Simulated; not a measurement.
# How long does HSE06 take for MnB31P32?

The system is a supercell of composition MnB31P32 with a charge of −1 per cell. A run at the HSE06 level (64 atoms, 1×1×1 shifted k mesh) finished in 5.4 min, on 7 threads of an Arm Neoverse V2.

Starting cell: 64 atoms, edges of 9.040 Å, angles of 90°, 11.54 Å³ per atom. Relaxation of the atoms, run with an electronic-structure code. Further output: populations. Settings: plane waves to 420 eV with PAW; a 1×1×1 shifted k mesh; spin-polarised; symmetry off. PBEsol took 54 s on 7 threads of an Arm Neoverse V2. Result: gap 0.55 eV, net moment 1.00 μB.

Cell: 64 atoms, edges of 9.040 Å, angles of 90°, 11.54 Å³ per atom. Its atoms' positions may differ from those above. Single point with forces, populations and analysis of states, computed with an electronic-structure code. Settings: plane waves to 420 eV with PAW; a 1×1×1 shifted k mesh; spin-polarised; symmetry off. HSE06 took 5.4 min on 7 threads of an Arm Neoverse V2. Result: largest force 0.484 eV/Å.

At one k point in this cell, the results of HSE06 may be off.

The HSE06 run was launched with `dft run in.yaml --threads 7 --pin off --max-ram 13300MiB --runs-dir r --events-out ev --progress --plain`.

Each time is the wall time of a single run on a host shared with other jobs, which makes it rough. The times of the program are those of a development build of December 2026. With spin, its times can include a search for a lower state. Gaps lie between the cell's highest filled and lowest empty level on the k mesh. Results belong to these settings; their convergence is not shown here.
